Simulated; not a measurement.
# Zn16O15 at 4 levels of theory: results, times and hardware

The system is a supercell of composition Zn16O15. A run at the HSE06 level (31 atoms, 1×1×1 shifted k mesh) finished in 12 s, on one NVIDIA H100 GPU and 2 threads of an AMD EPYC 7R13 (Zen 3), building on an earlier run. Every run below took under a minute.

Cell: 31 atoms, edges of 6.560, 6.560 and 10.588 Å, angles of 90°, 90° and 120°, 12.73 Å³ per atom. Single points with forces, computed with an electronic-structure code. Settings: a 1×1×1 shifted k mesh; no spin polarisation. Each run used one NVIDIA H100 GPU and 2 threads of an AMD EPYC 7R13 (Zen 3).

| Method | Basis | Gap (eV) | Largest force (eV/Å) | Wall time | Notes |
| --- | --- | --- | --- | --- | --- |
| LDA | PAW (an earlier set), 420 eV | 2.22 | 0.385 | 20 s |  |
| PBE | PAW (an earlier set), 550 eV | 2.29 | 0.017 | 16 s |  |
| r²SCAN | PAW (an earlier set), 500 eV | 2.64 | 0.203 | 12 s |  |
| HSE06 | PAW (an earlier set), 420 eV | 3.47 | 0.416 | 12 s | started from an earlier run; also populations and analysis of states |

No ratio to PBE is drawn for r²SCAN or HSE06, since the runs differ in settings. From LDA to HSE06 the gap goes from 2.22 to 3.47 eV. At one k point in this cell, the results of HSE06 may be off.

Each time is the wall time of a single run on a host shared with other jobs, which makes it rough. Other jobs may have used the GPU too. The times of the program are those of a development build of December 2026. Gaps lie between the cell's highest filled and lowest empty level on the k mesh. The 1×1×1 mesh is coarse, and a denser one would cost more. The results hold for the settings shown, and need not be converged.
